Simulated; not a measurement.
# How long does CCSD(T) take for GeSi2H5Cl?

GeSi2H5Cl has 9 atoms, and is taken here as neutral and with spin multiplicity 1. A run at the CCSD(T)/def2-SVP level (111 basis functions) took 11 s, on 2 threads of an Arm Neoverse V2. Every run below took under a minute.

Neighbour distances: Ge–Cl 2.76 Å, Ge–Si 2.40 to 2.46 Å, Si–Cl 2.16 Å, Si–H 1.49 to 1.50 Å. Single points, computed with an electronic-structure code. Each run used 2 threads of an Arm Neoverse V2.

| Method | Basis | Energy (hartree) | Correlation energy (hartree) | HOMO–LUMO gap (eV) | Dipole (D) | Wall time | Notes |
| --- | --- | --- | --- | --- | --- | --- | --- |
| PBE0 | def2-TZVPD (231 functions) | −3118.58371 | – | 4.05 | 1.36 | 14 s | also forces |
| MP2 | def2-TZVPP (244 functions) | −3116.36486 | −0.67752 | – | – | 9.0 s | 24 frozen orbitals |
| CCSD(T) | def2-SVP (111 functions) | −3115.67721 | −0.61807 | – | – | 11 s | 24 frozen orbitals |

No ratio to PBE0/def2-TZVPD is drawn for MP2/def2-TZVPP or CCSD(T)/def2-SVP, since the runs differ in settings.

Another geometry was used too. Neighbour distances: Ge–Cl 2.49 Å, Ge–Si 2.35 to 2.43 Å, Si–Cl 2.24 Å, Si–H 1.47 Å. Single point, run with an electronic-structure code. Settings: def2-SVP (111 functions); no search from other starts. r²SCAN-D4 took 2.7 s on 2 threads of an Arm Neoverse V2. Result: energy −3118.52424 hartree, HOMO–LUMO gap 3.17 eV.

The CCSD(T)/def2-SVP run was launched with `dft run input.yaml --threads 2 --pin off --max-ram 4350MiB --events-out events.jsonl --progress --plain --runs-dir runs`.

Times are wall-clock times, each measured once on a host shared with other jobs, which makes it rough. The program was a development build of December 2026, and later builds may differ in speed. Unless noted, its times include a search for a lower state from other starts. The results hold for the settings shown, and need not be converged.
